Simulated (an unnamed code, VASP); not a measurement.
# The cost of calculations on BGe3Sb3

The system is a crystal of composition BGe3Sb3. A relaxation of cell and atoms at the r²SCAN+rVV10 level (7 atoms, 4×6×4 k mesh) needed 5.1 min in the unnamed code, on 4 threads of an AMD EPYC (Zen 3).

Starting cell: 7 atoms, space group Pm, edges of 6.443, 3.813 and 6.613 Å, angles of 90°, 85.5° and 90°, 23.13 Å³ per atom. Relaxation of cell and atoms, run with the unnamed code. Settings: plane waves to 500 eV with PAW; a 4×6×4 k mesh; no spin polarisation. r²SCAN+rVV10 took 5.1 min on 4 threads of an AMD EPYC (Zen 3). Result: relaxed volume 23.37 Å³/atom, no gap.

The cell is the same as at the start above. Single point with forces, stress and fields on a grid, run with VASP 6.6.1. Settings: plane waves to 500 eV with PAW (B, Ge_d, Sb); a 4×6×4 k mesh; no spin polarisation; PBEsol. Result: no gap, pressure 0.1 GPa, largest force 0.025 eV/Å.

The r²SCAN+rVV10 run was launched with `dft run input.yaml --threads 4 --pin off --max-ram 4608MiB --backend cpu --events-out ev --progress --plain --runs-dir out`.

Each time is the wall time of a single run on a host shared with other jobs, which makes it rough. The times of the unnamed code are those of a development build of December 2026. The results hold for the settings shown, and need not be converged.
